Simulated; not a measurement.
# AlH2SO: results and run times by method

AlH2SO has 5 atoms, and is taken here with a charge of −1 and with spin multiplicity 1. A run at the CCSD(T)/def2-TZVPPD level (173 basis functions) needed 32 s, on 2 threads of an Arm Neoverse V1.

Neighbour distances: S–O 1.82 Å, Al–O 1.89 Å, Al–H 1.66 Å, O–H 0.96 Å. Single points, run with an electronic-structure code. Settings: def2-TZVPPD (173 functions). Hardware for each run: 2 threads of an Arm Neoverse V1.
- PBE-D4: 2.0 s; energy −716.72000 hartree
- r²SCAN-D4: 4.7 s; energy −717.00335 hartree
- B3LYP-D4: 3.3 s; energy −717.15510 hartree
- PBE0-D4: 2.9 s; energy −716.76596 hartree, HOMO–LUMO gap 3.56 eV
- ωB97M-V: 11 s; energy −717.04170 hartree
- CCSD(T) (11 frozen orbitals): 32 s; energy −716.06649 hartree, correlation energy −0.55736 hartree

With matching settings and hardware, r²SCAN-D4 took about 2.3 times as long as PBE-D4, ωB97M-V about 5.5 times and CCSD(T) about 16 times.

The CCSD(T) run was launched with `dft run in.yaml --threads 2 --pin off --events-out ev --progress --plain --max-ram 4352MiB`.

Each time is the wall time of a single run on a shared host, where other jobs can slow it. The times of the program are those of a development build of December 2026. Unless noted, its times include a search for a lower state from other starts. Results belong to these settings; their convergence is not shown here.
